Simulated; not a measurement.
# Al17N16 at 3 levels of theory: results, times and hardware

The system is a supercell of composition Al17N16 with a charge of +1 per cell. A run at the HSE06 level (33 atoms, 1×1×1 shifted k mesh) needed 5.4 s, on one NVIDIA H100 GPU and 2 threads of an AMD EPYC 7R13 (Zen 3), building on an earlier run. Every run below took under ten seconds.

Cell: 33 atoms, edges of 6.260, 6.260 and 10.035 Å, angles of 90°, 90° and 120°, 10.32 Å³ per atom. Single points with forces, run with an electronic-structure code. Settings: a 1×1×1 shifted k mesh; no spin polarisation. Hardware for each run: one NVIDIA H100 GPU and 2 threads of an AMD EPYC 7R13 (Zen 3).
- PBE (plane waves to 550 eV with PAW (an earlier set)): 2.5 s; gap 1.77 eV, largest force 0.020 eV/Å
- r²SCAN (plane waves to 500 eV with PAW (an earlier set)): 3.5 s; gap 2.08 eV, largest force 0.287 eV/Å
- HSE06 (plane waves to 420 eV with PAW (an earlier set); started from an earlier run; also populations and analysis of states): 5.4 s; gap 2.70 eV, largest force 0.349 eV/Å

No ratio to PBE is drawn for r²SCAN or HSE06, since the runs differ in settings.

Each time is the wall time of a single run on a host shared with other jobs, which makes it rough. Other jobs may have used the GPU too. The program was a development build of December 2026, and later builds may differ in speed. Gaps lie between the cell's highest filled and lowest empty level on the k mesh. The 1×1×1 mesh is coarse, and a denser one would cost more. Results belong to these settings; their convergence is not shown here.
